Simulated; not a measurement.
# How long does r²SCAN take for C4H8OSi2?

C4H8OSi2 (SMILES OC1=C[SiH2]C([SiH3])=C1) has 15 atoms, and is taken here as neutral and with spin multiplicity 1. A run at the r²SCAN-D4/def2-SVP level (146 basis functions) needed 4.5 s, on 2 threads of an Arm Neoverse V1.

Neighbour distances include: Si–C 1.87 to 1.90 Å, C–O 1.36 Å, C–C 1.34 to 1.46 Å, Si–H 1.46 to 1.47 Å. Single points, computed with an electronic-structure code. Hardware for each run: 2 threads of an Arm Neoverse V1.

| Method | Basis | Energy (hartree) | HOMO–LUMO gap (eV) | Wall time | Notes |
| --- | --- | --- | --- | --- | --- |
| r²SCAN-D4 | def2-SVP (146 functions) | −810.87082 | 3.16 | 4.5 s | no search from other starts |
| HF | STO-3G (51 functions) | −799.28663 | – | 0.36 s |  |

No cost ratio is given, since the runs differ in settings.

The r²SCAN-D4/def2-SVP run was launched with `dft run input.yaml --threads 2 --pin off --max-ram 5220MiB --events-out events.jsonl --progress --plain --runs-dir runs`.

Each time is the wall time of a single run on a shared host, where other jobs can slow it. The times of the program are those of a development build of December 2026. Unless noted, its times include a search for a lower state from other starts. Results belong to these settings; their convergence is not shown here.
